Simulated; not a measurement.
# What r²SCAN and CCSD(T) cost for C3H4Cl2F2

C3H4Cl2F2 (SMILES CC(F)C(F)(Cl)Cl) has 11 atoms, and is taken here as neutral and with spin multiplicity 1. A run at the CCSD(T)/def2-SVP level (126 basis functions) took 32 s, on 2 threads of an Arm Neoverse V1.

Neighbour distances: C–Cl 1.79 to 1.80 Å, C–F 1.34 to 1.38 Å, C–C 1.51 to 1.54 Å, C–H 1.10 Å. Single points, run with an electronic-structure code. Each run used 2 threads of an Arm Neoverse V1.
- MP2 (def2-TZVPP, 295 functions; 15 frozen orbitals): 12 s; energy −1235.33416 hartree, correlation energy −1.38438 hartree
- CCSD(T) (def2-SVP, 126 functions; 15 frozen orbitals): 32 s; energy −1234.38882 hartree, correlation energy −1.13802 hartree

No ratio is drawn from the two times, since the runs differ in settings.

Another geometry was used too. Neighbour distances: C–Cl 1.78 Å, C–F 1.35 to 1.37 Å, C–C 1.52 to 1.54 Å, C–H 1.08 to 1.10 Å. Single point, run with an electronic-structure code. Settings: def2-SVP (126 functions); no search from other starts. r²SCAN-D4 took 3.3 s on 2 threads of an Arm Neoverse V1. Result: energy −1236.06753 hartree.

The CCSD(T)/def2-SVP run was launched with `dft run input.yaml --threads 2 --pin off --max-ram 4350MiB --events-out events.jsonl --progress --plain --runs-dir runs`.

Each time is the wall time of a single run on a host shared with other jobs, which makes it rough. The times of the program are those of a development build of December 2026. Unless noted, its times include a search for a lower state from other starts. Results belong to these settings; their convergence is not shown here.
